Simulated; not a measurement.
How long does CCSD(T) take for BGeOF?

BGeOF (SMILES F[B]1[O][Ge]1) has 4 atoms, and is taken here as neutral and with spin multiplicity 1. A run at the CCSD(T)/def2-TZVPP level (141 basis functions) finished in 1.8 min, on 1 thread of an AMD EPYC (Zen 3).

Neighbour distances: Ge–O 1.92 Å, B–Ge 2.01 Å, B–F 1.32 Å, B–O 1.34 Å. Single points, run with an electronic-structure code. Hardware for each run: 1 thread of an AMD EPYC (Zen 3).

Method   Basis                       Energy (hartree)  Correlation energy (hartree)  HOMO–LUMO gap (eV)  Dipole (D)  Wall time  Notes
PBE0     def2-TZVPD (171 functions)  −2276.60383       –                             3.46                2.51        14 s       also forces
CCSD(T)  def2-TZVPP (141 functions)  −2275.33207       −0.82828                      –                   –           1.8 min    12 frozen orbitals

No cost ratio is given, since the runs differ in settings.

Another geometry was used too. Neighbour distances: Ge–O 1.87 Å, B–Ge 1.97 Å, B–F 1.32 Å, B–O 1.34 Å. Single point, run with an electronic-structure code. Settings: def2-SVP (74 functions); no search from other starts. r²SCAN-D4 took 3.6 s on 1 thread of an AMD EPYC (Zen 3). Result: energy −2276.46846 hartree, HOMO–LUMO gap 2.01 eV.

The CCSD(T)/def2-TZVPP run was launched with:
    dft run input.yaml --threads 1 --pin off --max-ram 2610MiB --events-out events.jsonl --progress --plain --runs-dir runs

Each time is the wall time of a single run on a shared host, where other jobs can slow it. The times of the program are those of a development build of December 2026. Unless noted, its times include a search for a lower state from other starts. Results belong to these settings; their convergence is not shown here.
